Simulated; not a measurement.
# Timings for GaBSiNH7: PBE, CCSD(T) and more

GaBSiNH7 has 11 atoms, and is taken here as neutral and with spin multiplicity 1. A run at the CCSD(T)/def2-TZVPP level (250 basis functions) finished in 2.5 min, on 4 threads of an Arm Neoverse V1. Every run below took under five minutes.

Neighbour distances include: Ga–Si 2.52 Å, Ga–B 2.34 Å, B–N 1.44 Å, Si–H 1.49 to 1.50 Å. Single points, run with an electronic-structure code. Hardware for each run: 4 threads of an Arm Neoverse V1.

| Method | Basis | Energy (hartree) | Correlation energy (hartree) | HOMO–LUMO gap (eV) | Dipole (D) | Wall time | Notes |
| --- | --- | --- | --- | --- | --- | --- | --- |
| PBE-D4 | def2-TZVPP (250 functions) | −2297.65668 | – | 2.32 | 1.15 | 2.7 s | also forces |
| r²SCAN-D4 | def2-TZVPP (250 functions) | −2298.11807 | – | 2.61 | 1.30 | 5.0 s | also forces |
| PBE0-D4 | def2-TZVPP (250 functions) | −2297.73262 | – | 3.88 | – | 3.4 s |  |
| ωB97M-V | def2-TZVPP (250 functions) | −2298.02579 | – | 7.45 | 1.16 | 13 s | also forces |
| ωB97X-V | def2-TZVPP (250 functions) | −2297.95195 | – | 7.74 | – | 9.0 s |  |
| B2PLYP | def2-TZVPP (250 functions) | −2297.64133 | – | – | – | 6.5 s | 16 frozen orbitals |
| MP2 | def2-QZVPP (483 functions) | −2296.44364 | −0.96534 | – | – | 27 s | 16 frozen orbitals |
| CCSD(T) | def2-TZVPP (250 functions) | −2296.18489 | −0.75925 | – | – | 2.5 min | 16 frozen orbitals |

On like hardware and at like settings, r²SCAN-D4/def2-TZVPP took about 1.8 times as long as PBE-D4/def2-TZVPP, and ωB97M-V/def2-TZVPP about 4.8 times. No ratio to PBE-D4/def2-TZVPP is drawn for the other higher levels, since the runs differ in settings.

The CCSD(T)/def2-TZVPP run was launched with `dft run in.yaml --threads 4 --pin off --events-out ev --progress --plain --max-ram 10444MiB`.

Each time is the wall time of a single run on a host shared with other jobs, which makes it rough. The times of the program are those of a development build of December 2026. Unless noted, its times include a search for a lower state from other starts. The results hold for the settings shown, and need not be converged.
